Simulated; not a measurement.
# Si2N3H9O at 8 levels of theory: results, times and hardware

Si2N3H9O (SMILES N[SiH2]N[SiH](N)O) has 15 atoms, and is taken here as neutral and with spin multiplicity 1. A run at the CCSD(T)/def2-TZVPP level (334 basis functions) finished in 12 s, on one NVIDIA H100 GPU and 2 threads of an AMD EPYC 7R13 (Zen 3).

Neighbour distances include: Si–O 1.64 Å, Si–N 1.71 to 1.74 Å, Si–H 1.48 to 1.49 Å, O–H 0.97 Å. Single points, run with an electronic-structure code. Each one ran with one NVIDIA H100 GPU and 2 threads of an AMD EPYC 7R13 (Zen 3).

| Method | Basis | Energy (hartree) | Correlation energy (hartree) | HOMO–LUMO gap (eV) | Dipole (D) | Wall time | Notes |
| --- | --- | --- | --- | --- | --- | --- | --- |
| PBE-D4 | def2-TZVPP (334 functions) | −823.61751 | – | 5.70 | 2.76 | 3.6 s | also forces |
| r²SCAN-D4 | def2-TZVPP (334 functions) | −824.02206 | – | 6.60 | 2.80 | 3.5 s | also forces |
| B3LYP-D4 | def2-TZVPP (334 functions) | −824.26796 | – | 7.44 | 2.78 | 6.0 s | also forces |
| PBE0-D4 | def2-TZVPP (334 functions) | −823.68950 | – | 8.01 | – | 3.0 s |  |
| ωB97X-V | def2-TZVPP (334 functions) | −824.03021 | – | 12.36 | – | 6.0 s |  |
| B2PLYP | def2-TZVPP (334 functions) | −823.78182 | – | – | – | 3.6 s | 14 frozen orbitals |
| MP2 | def2-QZVPP (638 functions) | −822.89230 | −1.21552 | – | – | 5.5 s | 14 frozen orbitals |
| CCSD(T) | def2-TZVPP (334 functions) | −822.86523 | −1.21969 | – | – | 12 s | 14 frozen orbitals |

No ratio to PBE-D4/def2-TZVPP is drawn for the higher levels, because of different settings or a GPU on a shared host.

The CCSD(T)/def2-TZVPP run was launched with `dft run in.yaml --threads 2 --pin off --events-out ev --progress --plain --max-ram 22528MiB --backend cuda --devices 0, --max-vram 18GiB`.

Each time is the wall time of a single run on a host shared with other jobs, which makes it rough. Other jobs may have used the GPU too. The program was a development build of December 2026, and later builds may differ in speed. Unless noted, its times include a search for a lower state from other starts. Results belong to these settings; their convergence is not shown here.
